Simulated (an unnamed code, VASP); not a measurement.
# How long does r²SCAN take for Ga3N3?

The system is a slab of composition Ga3N3. A run at the r²SCAN level (6 atoms, 8×6×1 k mesh) needed 21 s in the unnamed code, on 2 threads of an Intel Xeon 6975P-C (Granite Rapids).

Starting cell: 6 atoms, edges of 3.150, 4.455 and 19.150 Å, angles of 90°. Relaxation of the atoms, run with VASP 6.6.1. Settings: plane waves to 520 eV with PAW (Ga_d, N); an 8×6×1 k mesh; no spin polarisation; LDA. Result: gap 1.29 eV.

Another structure of this composition: 6 atoms, edges of 3.180, 4.498 and 19.180 Å, angles of 90°. Single point with forces and stress, run with the unnamed code. Settings: plane waves to 500 eV with PAW; an 8×6×1 k mesh; no spin polarisation. r²SCAN took 21 s on 2 threads of an Intel Xeon 6975P-C (Granite Rapids). Result: gap 1.58 eV, largest force 0.010 eV/Å.

The r²SCAN run was launched with `dft run input.yaml --threads 2 --pin off --max-ram 4096MiB --backend cpu --events-out ev --progress --plain --runs-dir out`.

Times are wall-clock times, each measured once on a shared host, where other jobs can slow it. The unnamed code was a development build of December 2026, and later builds may differ in speed. Gaps lie between the cell's highest filled and lowest empty level on the k mesh. Results belong to these settings; their convergence is not shown here.
